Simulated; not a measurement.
# C2H6O2Si at 2 levels of theory: results, times and hardware

C2H6O2Si has 11 atoms, and is taken here with a charge of +1 and with spin multiplicity 2. A run at the PBE0/def2-TZVPD level (251 basis functions) took 32 s, on 2 threads of an Arm Neoverse V1.

Neighbour distances include: Si–O 1.66 Å, Si–C 1.86 Å, C–C 1.34 Å, Si–H 1.49 Å. Single point, computed with an electronic-structure code. Settings: def2-TZVPD (251 functions); unrestricted. PBE0 took 32 s on 2 threads of an Arm Neoverse V1. Result: energy −519.19278 hartree.

Another geometry was used too. Neighbour distances include: Si–O 1.64 Å, Si–C 1.85 Å, C–C 1.33 Å, Si–H 1.48 Å. Single point with forces, run with an electronic-structure code. Settings: STO-3G (35 functions); unrestricted. r²SCAN50-D4 took 4.2 s on 4 threads of an Arm Neoverse V2. Result: energy −512.91905 hartree.

The PBE0/def2-TZVPD run was launched with `dft run input.yaml --threads 2 --pin off --max-ram 4350MiB --events-out events.jsonl --progress --plain --runs-dir runs`.

Each time is the wall time of a single run on a host shared with other jobs, which makes it rough. The program was a development build of December 2026, and later builds may differ in speed. Unless noted, its times include a search for a lower state from other starts. The results hold for the settings shown, and need not be converged.
